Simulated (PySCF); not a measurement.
# Timings for C2N2Y: PBE and TPSSh

C2N2Y has 5 atoms, and is taken here with a charge of +1 and with spin multiplicity 1. A run at the TPSSh level (87 basis functions) took 3.6 s in PySCF, on 2 threads of an Arm Neoverse V1, building on an earlier run.

Neighbour distances: Y–C 2.22 Å, C–N 1.17 Å. Single points with forces, run with PySCF 2.14.0. Settings: Y def2-SVP with ECP28, C def2-SVP, N def2-SVP (87 functions); density fitting; started from an earlier run. Each run used 2 threads of an Arm Neoverse V1.
- PBE: 2.8 s; energy −223.36747 hartree, HOMO–LUMO gap 3.14 eV
- TPSSh: 3.6 s; energy −223.58197 hartree, HOMO–LUMO gap 4.43 eV

No ratio is drawn from the two times, because of a start from an earlier run.

The TPSSh run was launched with `OMP_NUM_THREADS=2 python run.py`.

Times are wall-clock times, each measured once on a shared host, where other jobs can slow it. The results hold for the settings shown, and need not be converged.
